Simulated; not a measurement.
# Cd3H12Se3: results and run times by method

Cd3H12Se3 has 18 atoms, and is taken here as neutral and with spin multiplicity 3, which need not be its ground state. A run at the PBE0-D4/def2-SVP level (249 basis functions) took 42 s, on 4 threads of an Arm Neoverse V1.

Neighbour distances: Cd–Se 3.30 Å, Cd–H 1.70 Å, Se–H 1.48 Å. No bond of normal length joins CdH2, CdH4Se and CdH6Se2, which come within 3.30 Å. Single points, computed with an electronic-structure code. Settings: def2-SVP (249 functions); unrestricted; no search from other starts; core potential. Each one ran with 4 threads of an Arm Neoverse V1.

| Method | Energy (hartree) | Wall time | Notes |
| --- | --- | --- | --- |
| PBE-D4 | −7712.79928 | 60 s | started from an earlier run |
| PBE0-D4 | −7712.99687 | 42 s |  |

No ratio is drawn from the two times, since the runs differ in settings.

The PBE0-D4 run was launched with `dft run in.yaml --threads 4 --pin off --events-out ev --progress --plain --max-ram 4787MiB`.

Times are wall-clock times, each measured once on a shared host, where other jobs can slow it. The times of the program are those of a development build of December 2026. The results hold for the settings shown, and need not be converged.
